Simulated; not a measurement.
# Zn8S7Cl2 at 8 levels of theory: results, times and hardware

Zn8S7Cl2 has 17 atoms, and is taken here as neutral and with spin multiplicity 1. A run at the RPA@PBE/def2-SVP level (410 basis functions) took 13 s, on one NVIDIA H100 GPU and 2 threads of an AMD EPYC 7R13 (Zen 3), building on an earlier run.

Neighbour distances: Zn–Zn 2.70 to 3.04 Å, Zn–Cl 2.29 to 2.62 Å, Zn–S 2.15 to 2.67 Å. Single points, computed with an electronic-structure code. Settings: no search from other starts. Hardware for each run: one NVIDIA H100 GPU and 2 threads of an AMD EPYC 7R13 (Zen 3).

| Method | Basis | Energy (hartree) | Correlation energy (hartree) | HOMO–LUMO gap (eV) | Dipole (D) | Wall time | Notes |
| --- | --- | --- | --- | --- | --- | --- | --- |
| PBE-D4 | def2-TZVP (717 functions) | −17940.15079 | – | 2.43 | 1.41 | 10 s | density fitting; started from an earlier run; also forces |
| r²SCAN-D4 | def2-TZVP (717 functions) | −17943.49017 | – | 2.87 | – | 13 s | density fitting; started from an earlier run |
| HF | def2-TZVP (717 functions) | −17924.96240 | – | 9.49 | – | 15 s | density fitting; started from an earlier run |
| B3LYP-D4 | 6-31G (333 functions) | −17941.30255 | – | 3.72 | – | 9.0 s |  |
| PBE0-D4 | def2-TZVP (717 functions) | −17940.59951 | – | 4.29 | – | 15 s | density fitting; started from an earlier run |
| r²SCANh-D4 | def2-TZVP (717 functions) | −17943.35131 | – | 3.55 | – | 16 s | density fitting; started from an earlier run |
| MP2 | def2-SVP (410 functions) | −17925.33660 | −3.55277 | – | – | 10 s | 117 frozen orbitals; started from an earlier run |
| RPA@PBE | def2-SVP (410 functions) | −17926.36749 | −4.84581 | – | – | 13 s | 117 frozen orbitals; started from an earlier run |

No ratio to PBE-D4/def2-TZVP is drawn for the higher levels, since the runs differ in settings.

The RPA@PBE/def2-SVP run was launched with `dft run in.yaml --threads 2 --pin off --events-out ev --progress --plain --max-ram 32768MiB --backend cuda --devices 0, --max-vram 18GiB`.

Each time is the wall time of a single run on a shared host, where other jobs can slow it. Other jobs may have used the GPU too. The program was a development build of December 2026, and later builds may differ in speed. The results hold for the settings shown, and need not be converged.
